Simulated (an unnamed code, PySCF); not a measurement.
# Timings for C3H3F3: PBE, CCSD(T) and more

C3H3F3 (SMILES C=C(F)C(F)F) has 9 atoms, and is taken here as neutral and with spin multiplicity 1. A run at the CCSD(T)/def2-TZVPP level (228 basis functions) finished in 2.5 min in the unnamed code, on 4 threads of an Arm Neoverse V1.

Neighbour distances: C–F 1.34 to 1.36 Å, C–C 1.32 to 1.50 Å, C–H 1.08 to 1.10 Å. Single points, computed with the unnamed code. Each run used 4 threads of an Arm Neoverse V1.

| Method | Basis | Energy (hartree) | Correlation energy (hartree) | HOMO–LUMO gap (eV) | Dipole (D) | Wall time | Notes |
| --- | --- | --- | --- | --- | --- | --- | --- |
| LDA | def2-TZVPP (228 functions) | −412.83582 | – | 5.41 | – | 0.95 s |  |
| revPBE-D4 | def2-TZVPP (228 functions) | −415.68325 | – | 5.49 | – | 1.6 s |  |
| B97M-V | def2-TZVPP (228 functions) | −415.69433 | – | 6.03 | – | 7.5 s |  |
| r²SCAN-D4 | def2-TZVPP (228 functions) | −415.61053 | – | 5.94 | 1.50 | 3.7 s | also forces |
| HSE06-D4 | def2-TZVPP (228 functions) | −415.36146 | – | 6.98 | – | 2.3 s |  |
| LC-ωPBE | def2-TZVPP (228 functions) | −415.55817 | – | 12.91 | – | 1.9 s |  |
| PBE0-D4 | def2-TZVPP (228 functions) | −415.38008 | – | 7.77 | – | 2.1 s |  |
| B2PLYP | def2-TZVPP (228 functions) | −415.53862 | – | – | – | 4.0 s | 6 frozen orbitals |
| MP2 | def2-QZVPP (432 functions) | −415.15406 | −1.32258 | – | – | 16 s | 6 frozen orbitals |
| RPA@PBE | def2-TZVPP (228 functions) | −415.61535 | −1.87366 | – | – | 4.1 s | 6 frozen orbitals |
| CCSD(T) | def2-TZVPP (228 functions) | −415.09791 | −1.28431 | – | – | 2.5 min | 6 frozen orbitals |

With matching settings and hardware, B2PLYP/def2-TZVPP took about 2.6 times as long as revPBE-D4/def2-TZVPP, RPA@PBE/def2-TZVPP about 2.7 times and CCSD(T)/def2-TZVPP about 98 times. No ratio to revPBE-D4/def2-TZVPP is drawn for r²SCAN-D4/def2-TZVPP or MP2/def2-QZVPP, since the runs differ in settings.

Neighbour distances: C–F 1.34 to 1.36 Å, C–C 1.32 to 1.50 Å, C–H 1.08 to 1.10 Å. Single points, computed with the unnamed code.

| Method | Basis | Energy (hartree) | Correlation energy (hartree) | HOMO–LUMO gap (eV) | Dipole (D) | Wall time | Hardware | Notes |
| --- | --- | --- | --- | --- | --- | --- | --- | --- |
| PBE-D4 | def2-TZVPP (228 functions) | −415.37442 | – | 5.46 | 1.43 | 2.7 s | 2 threads, AMD EPYC 7R13 (Zen 3) | also forces |
| MP2 | def2-QZVPP (432 functions) | −415.15406 | −1.32258 | – | – | 7.5 s | 1 × NVIDIA H100 + 2 threads, AMD EPYC 7R13 (Zen 3) | 6 frozen orbitals |
| CCSD(T) | def2-TZVPP (228 functions) | −415.09791 | −1.28431 | – | – | 8.0 s | 1 × NVIDIA H100 + 2 threads, AMD EPYC 7R13 (Zen 3) | 6 frozen orbitals |

No ratio to PBE-D4/def2-TZVPP is drawn for MP2/def2-QZVPP or CCSD(T)/def2-TZVPP, since the runs differ in hardware and settings.

Neighbour distances at the start: C–F 1.35 to 1.37 Å, C–C 1.34 to 1.52 Å, C–H 1.10 to 1.11 Å. Geometry optimisations, computed with the unnamed code.

| Method | Basis | Energy (hartree) | Dipole (D) | Wall time | Hardware |
| --- | --- | --- | --- | --- | --- |
| PBE-D4 | def2-SVP (99 functions) | −414.87753 | 1.32 | 12 s | 4 threads, Intel Xeon 6975P-C (Granite Rapids) |
| r²SCAN-D4 | def2-TZVPP (228 functions) | −415.61076 | 1.57 | 2.7 min | 4 threads, Intel Xeon at 2.5 GHz (Skylake/Cascade Lake) |
| B3LYP-D4 | def2-TZVPP (228 functions) | −415.81206 | 1.63 | 2.6 min | 4 threads, Intel Xeon at 2.5 GHz (Skylake/Cascade Lake) |

No ratio to PBE-D4/def2-SVP is drawn for r²SCAN-D4/def2-TZVPP or B3LYP-D4/def2-TZVPP, since the runs differ in hardware and settings.

Another geometry was used too. Neighbour distances: C–F 1.33 to 1.35 Å, C–C 1.32 to 1.49 Å, C–H 1.08 to 1.09 Å. Single points with forces, computed with PySCF 2.14.0. Each run used 1 thread of an Intel Xeon at 2.7 GHz.

| Method | Basis | Energy (hartree) | HOMO–LUMO gap (eV) | Dipole (D) |
| --- | --- | --- | --- | --- |
| BLYP | 6-31+G* (114 functions) | −415.55834 | 5.40 | 2.91 |
| HF | def2-SVP (99 functions) | −413.30377 | 14.93 | 3.50 |
| PBE0 | def2-SVP (99 functions) | −414.87825 | 7.90 | 2.77 |

The CCSD(T)/def2-TZVPP (CPU) run was launched with `dft run in.yaml --threads 4 --pin off --events-out ev --progress --plain --max-ram 10444MiB`.

Each time is the wall time of a single run on a host shared with other jobs, which makes it rough. Other jobs may have used the GPU too. The unnamed code was a development build of December 2026, and later builds may differ in speed. Unless noted, its times include a search for a lower state from other starts. The results hold for the settings shown, and need not be converged.
